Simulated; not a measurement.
# Timings for Cd4Se3: PBE, MP2 and more

Cd4Se3 has 7 atoms, and is taken here with a charge of +1 and with spin multiplicity 2. A run at the MP2/def2-SVP level (220 basis functions) needed 60 s, on 4 threads of an Arm Neoverse N1, building on an earlier run. Every run below took under five minutes.

Neighbour distances: Cd–Cd 2.70 to 3.44 Å, Cd–Se 2.54 to 2.93 Å, Se–Se 2.29 Å. Single points, computed with an electronic-structure code. Settings: unrestricted; no search from other starts; core potential; started from an earlier run. Each run used 4 threads of an Arm Neoverse N1.

| Method | Basis | Energy (hartree) | Correlation energy (hartree) | Wall time | Notes |
| --- | --- | --- | --- | --- | --- |
| PBE-D4 | def2-SVP (220 functions) | −7873.58855 | – | 20 s |  |
| r²SCAN-D4 | def2-TZVP (304 functions) | −7875.87306 | – | 81 s |  |
| PBE0-D4 | def2-SVP (220 functions) | −7873.76276 | – | 42 s |  |
| MP2 | def2-SVP (220 functions) | −7868.06202 | −2.18148 | 60 s | 27 frozen orbitals |

No ratio to PBE-D4/def2-SVP is drawn for r²SCAN-D4/def2-TZVP, PBE0-D4/def2-SVP or MP2/def2-SVP, because of different settings or a start from an earlier run.

The MP2/def2-SVP run was launched with `dft run in.yaml --threads 4 --pin off --events-out ev --progress --plain --max-ram 6963MiB`.

Times are wall-clock times, each measured once on a shared host, where other jobs can slow it. The program was a development build of December 2026, and later builds may differ in speed. Results belong to these settings; their convergence is not shown here.
